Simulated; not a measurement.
C2H3F2Si at 2 levels of theory: results, times and hardware

C2H3F2Si (SMILES C[C]=[Si](F)F) has 8 atoms, and is taken here as neutral and with spin multiplicity 2. A run at the r²SCAN-D4/def2-SVP level (89 basis functions) took 4.8 s, on 2 threads of an Intel Xeon Platinum 8488C (Sapphire Rapids). Every run below took under ten seconds.

Neighbour distances: Si–F 1.59 to 1.61 Å, Si–C 1.76 Å, C–C 1.48 Å, C–H 1.09 Å. Single points, run with an electronic-structure code. Settings: unrestricted. Each run used 2 threads of an Intel Xeon Platinum 8488C (Sapphire Rapids).

Method     Basis                    Energy (hartree)  Wall time  Notes
r²SCAN-D4  def2-SVP (89 functions)  −566.68830        4.8 s      no search from other starts
HF         STO-3G (32 functions)    −558.09918        0.63 s

No cost ratio is given, since the runs differ in settings. ⟨S²⟩ of the unrestricted determinant reaches 1.40, against 0.75 for a pure spin state.

The r²SCAN-D4/def2-SVP run was launched with:
    dft run input.yaml --threads 2 --pin off --max-ram 4350MiB --events-out events.jsonl --progress --plain --runs-dir runs

Each time is the wall time of a single run on a shared host, where other jobs can slow it. The times of the program are those of a development build of December 2026. Unless noted, its times include a search for a lower state from other starts. The results hold for the settings shown, and need not be converged.
